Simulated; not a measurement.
# Timings for C4H6F3NO: r²SCAN, CCSD(T) and more

C4H6F3NO (SMILES NC(=O)CCC(F)(F)F) has 15 atoms, and is taken here as neutral and with spin multiplicity 1. A run at the CCSD(T)/def2-SVP level (156 basis functions) needed 81 s, on 4 threads of an Arm Neoverse V1. Every run below took under five minutes.

Neighbour distances include: C–F 1.35 to 1.36 Å, C–O 1.23 Å, C–N 1.37 Å, C–C 1.51 to 1.54 Å. Single points, computed with an electronic-structure code. Each one ran with 4 threads of an Arm Neoverse V1.

| Method | Basis | Energy (hartree) | Correlation energy (hartree) | HOMO–LUMO gap (eV) | Dipole (D) | Wall time | Notes |
| --- | --- | --- | --- | --- | --- | --- | --- |
| PBE0 | def2-SVPD (240 functions) | −584.58382 | – | 7.85 | 4.03 | 8.4 s | also forces |
| MP2 | def2-TZVPP (363 functions) | −584.71932 | −1.83819 | – | – | 12 s | 9 frozen orbitals |
| CCSD(T) | def2-SVP (156 functions) | −583.70615 | −1.52566 | – | – | 81 s | 9 frozen orbitals |

No ratio to PBE0/def2-SVPD is drawn for MP2/def2-TZVPP or CCSD(T)/def2-SVP, since the runs differ in settings.

Another geometry was used too. Neighbour distances include: C–F 1.34 to 1.35 Å, C–O 1.21 Å, C–N 1.35 Å, C–C 1.51 to 1.53 Å. Single point, run with an electronic-structure code. Settings: def2-SVP (156 functions); no search from other starts. r²SCAN-D4 took 2.3 s on 4 threads of an Arm Neoverse V1. Result: energy −584.86576 hartree.

The CCSD(T)/def2-SVP run was launched with `dft run input.yaml --threads 4 --pin off --max-ram 7830MiB --events-out events.jsonl --progress --plain --runs-dir runs`.

Times are wall-clock times, each measured once on a host shared with other jobs, which makes it rough. The times of the program are those of a development build of December 2026. Unless noted, its times include a search for a lower state from other starts. The results hold for the settings shown, and need not be converged.
